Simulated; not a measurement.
# BSiNH5 at 6 levels of theory: results, times and hardware

BSiNH5 has 8 atoms, and is taken here as neutral and with spin multiplicity 2. A run at the CCSD(T)/def2-TZVPP level (174 basis functions) needed 86 s, on 2 threads of an Arm Neoverse V1.

Neighbour distances: Si–N 1.71 Å, B–N 1.34 Å, Si–H 1.48 to 1.49 Å, B–H 1.21 Å. Single points, run with an electronic-structure code. Settings: def2-TZVPP (174 functions); unrestricted. Each run used 2 threads of an Arm Neoverse V1.

| Method | Energy (hartree) | Correlation energy (hartree) | Wall time | Notes |
| --- | --- | --- | --- | --- |
| PBE-D4 | −371.85011 | – | 2.6 s |  |
| r²SCAN-D4 | −372.04191 | – | 5.5 s |  |
| B3LYP-D4 | −372.15957 | – | 3.3 s |  |
| PBE0-D4 | −371.88913 | – | 3.3 s |  |
| ωB97M-V | −372.04563 | – | 11 s |  |
| CCSD(T) | −371.48343 | −0.46313 | 86 s | 7 frozen orbitals |

No ratio to PBE-D4 is drawn for the higher levels, because of different settings or searches for a lower state.

The CCSD(T) run was launched with `dft run in.yaml --threads 2 --pin off --events-out ev --progress --plain --max-ram 4352MiB`.

Each time is the wall time of a single run on a shared host, where other jobs can slow it. The program was a development build of December 2026, and later builds may differ in speed. Unless noted, its times include a search for a lower state from other starts. The results hold for the settings shown, and need not be converged.
